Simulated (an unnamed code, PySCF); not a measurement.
# C3H7FO3Se: results and run times by method

C3H7FO3Se (SMILES COC[Se](=O)(=O)CF) has 15 atoms, and is taken here as neutral and with spin multiplicity 1.

Neighbour distances include: Se–O 1.58 Å, C–Se 2.00 to 2.02 Å, C–F 1.35 Å, C–O 1.35 to 1.42 Å. Single points, computed with the unnamed code. Each one ran with 4 threads of an Arm Neoverse V1.
- r²SCAN-D4 (def2-SVP, 165 functions; no search from other starts): 3.3 s; energy −2844.57780 hartree
- HF (STO-3G, 60 functions): 0.40 s; energy −2808.99911 hartree

No ratio is drawn from the two times, since the runs differ in settings.

Another geometry was used too. Neighbour distances include: Se–O 1.58 Å, C–Se 1.99 to 2.01 Å, C–F 1.35 Å, C–O 1.36 to 1.42 Å. TDDFT calculation with polarisability and fields on a grid, computed with PySCF 2.14.0 (with in-house routines). Settings: def2-SVPD (249 functions); density fitting; PBE0 (6 singlets and 2 triplets). Result: lowest singlet excitation 5.86 eV, HOMO–LUMO gap 7.04 eV.

The r²SCAN-D4/def2-SVP run was launched with `dft run input.yaml --threads 4 --pin off --max-ram 7830MiB --events-out events.jsonl --progress --plain --runs-dir runs`.

Times are wall-clock times, each measured once on a shared host, where other jobs can slow it. The unnamed code was a development build of December 2026, and later builds may differ in speed. Unless noted, its times include a search for a lower state from other starts. Results belong to these settings; their convergence is not shown here.
